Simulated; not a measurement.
# C2HClS at 8 levels of theory: results, times and hardware

C2HClS has 5 atoms, and is taken here with a charge of +1 and with spin multiplicity 2. A run at the CCSD(T)/def2-TZVPP level (160 basis functions) needed 1.7 min, on 2 threads of an Arm Neoverse V1. Every run below took under five minutes.

Neighbour distances: C–Cl 1.72 Å, C–S 1.55 Å, C–C 1.31 Å, C–H 1.08 Å. Single points, run with an electronic-structure code. Settings: unrestricted. Each run used 2 threads of an Arm Neoverse V1.

| Method | Basis | Energy (hartree) | Correlation energy (hartree) | Wall time | Notes |
| --- | --- | --- | --- | --- | --- |
| PBE-D4 | def2-TZVPP (160 functions) | −934.44196 | – | 2.8 s |  |
| r²SCAN-D4 | def2-TZVPP (160 functions) | −934.78425 | – | 7.5 s |  |
| B3LYP-D4 | def2-TZVPP (160 functions) | −934.92179 | – | 4.4 s |  |
| PBE0-D4 | def2-TZVPP (160 functions) | −934.50018 | – | 4.7 s |  |
| ωB97M-V | def2-TZVPP (160 functions) | −934.80805 | – | 15 s |  |
| B2PLYP | def2-TZVPP (160 functions) | −934.56047 | – | 8.5 s | 12 frozen orbitals |
| MP2 | def2-QZVPP (284 functions) | −933.73032 | −0.65203 | 23 s | 12 frozen orbitals |
| CCSD(T) | def2-TZVPP (160 functions) | −933.74574 | −0.69422 | 1.7 min | 12 frozen orbitals |

No ratio to PBE-D4/def2-TZVPP is drawn for the higher levels, because of different settings or searches for a lower state. ⟨S²⟩ of the unrestricted determinant reaches 1.07, against 0.75 for a pure spin state.

The CCSD(T)/def2-TZVPP run was launched with `dft run in.yaml --threads 2 --pin off --events-out ev --progress --plain --max-ram 4352MiB`.

Times are wall-clock times, each measured once on a shared host, where other jobs can slow it. The times of the program are those of a development build of December 2026. Unless noted, its times include a search for a lower state from other starts. Results belong to these settings; their convergence is not shown here.
